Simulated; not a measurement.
CH6ClPSi2: results and run times by method

CH6ClPSi2 has 11 atoms, and is taken here as neutral and with spin multiplicity 1. A run at the CCSD(T)/def2-TZVPP level (283 basis functions) needed 3.0 min, on 4 threads of an Arm Neoverse V1. Every run below took under five minutes.

Neighbour distances include: Si–Cl 2.06 Å, Si–P 2.26 to 2.28 Å, Si–Si 2.69 Å, Si–C 1.87 to 1.89 Å. Single points, computed with an electronic-structure code. Hardware for each run: 4 threads of an Arm Neoverse V1.

Method     Basis                       Energy (hartree)  Correlation energy (hartree)  HOMO–LUMO gap (eV)  Dipole (D)  Wall time  Notes
LDA        def2-TZVPP (283 functions)  −1416.92929       –                             4.82                –           1.8 s
revPBE-D4  def2-TZVPP (283 functions)  −1422.13965       –                             4.97                –           2.9 s
B97M-V     def2-TZVPP (283 functions)  −1422.04316       –                             5.47                –           13 s
r²SCAN-D4  def2-TZVPP (283 functions)  −1422.26053       –                             5.42                1.87        7.0 s      also forces
HSE06-D4   def2-TZVPP (283 functions)  −1421.79795       –                             6.11                –           5.5 s
PBE0-D4    def2-TZVPP (283 functions)  −1421.82915       –                             6.88                –           4.9 s
ωB97X-V    def2-TZVPP (283 functions)  −1422.16593       –                             11.19               –           12 s
B2PLYP     def2-TZVPP (283 functions)  −1421.84860       –                             –                   –           8.0 s      21 frozen orbitals
MP2        def2-QZVPP (517 functions)  −1420.45449       −0.81719                      –                   –           28 s       21 frozen orbitals
RPA@PBE    def2-TZVPP (283 functions)  −1420.85000       −1.32300                      –                   –           6.5 s      21 frozen orbitals
CCSD(T)    def2-TZVPP (283 functions)  −1420.45543       −0.85996                      –                   –           3.0 min    21 frozen orbitals

On like hardware and at like settings, B2PLYP/def2-TZVPP took about 4.5 times as long as LDA/def2-TZVPP, RPA@PBE/def2-TZVPP about 3.6 times and CCSD(T)/def2-TZVPP about 98 times. No ratio to LDA/def2-TZVPP is drawn for r²SCAN-D4/def2-TZVPP or MP2/def2-QZVPP, since the runs differ in settings.

The CCSD(T)/def2-TZVPP run was launched with:
    dft run in.yaml --threads 4 --pin off --events-out ev --progress --plain --max-ram 10444MiB

Each time is the wall time of a single run on a host shared with other jobs, which makes it rough. The program was a development build of December 2026, and later builds may differ in speed. Unless noted, its times include a search for a lower state from other starts. Results belong to these settings; their convergence is not shown here.
